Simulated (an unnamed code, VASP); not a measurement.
# H12Cl12: results and run times by method

The system is a disordered cell of composition H12Cl12. A relaxation of the atoms at the r²SCAN-D3(BJ) level (24 atoms, 1×1×1 k mesh) finished in 4.5 min in the unnamed code, on 1 thread of an Arm Neoverse V2.

Starting cell: 24 atoms, edges of 8.490 Å, angles of 90°, 25.50 Å³ per atom. Relaxation of the atoms, run with the unnamed code. Settings: plane waves to 500 eV with PAW; a 1×1×1 k mesh; no spin polarisation. r²SCAN-D3(BJ) took 4.5 min on 1 thread of an Arm Neoverse V2. Result: gap 6.24 eV.

Cell: 24 atoms, edges of 8.490 Å, angles of 90°, 25.50 Å³ per atom. Its atoms' positions may differ from those above. Single point with forces, stress and fields on a grid, computed with VASP 6.6.1. Settings: plane waves to 520 eV with PAW (Cl, H); a 1×1×1 k mesh; no spin polarisation; PBE-D3(BJ). Result: pressure −0.2 GPa, largest force 0.136 eV/Å.

The r²SCAN-D3(BJ) run was launched with `dft run input.yaml --threads 1 --pin off --max-ram 3072MiB --backend cpu --events-out ev --progress --plain --runs-dir out`.

Each time is the wall time of a single run on a shared host, where other jobs can slow it. The unnamed code was a development build of December 2026, and later builds may differ in speed. Gaps lie between the cell's highest filled and lowest empty level on the k mesh. The 1×1×1 mesh is coarse, and a denser one would cost more. The results hold for the settings shown, and need not be converged.
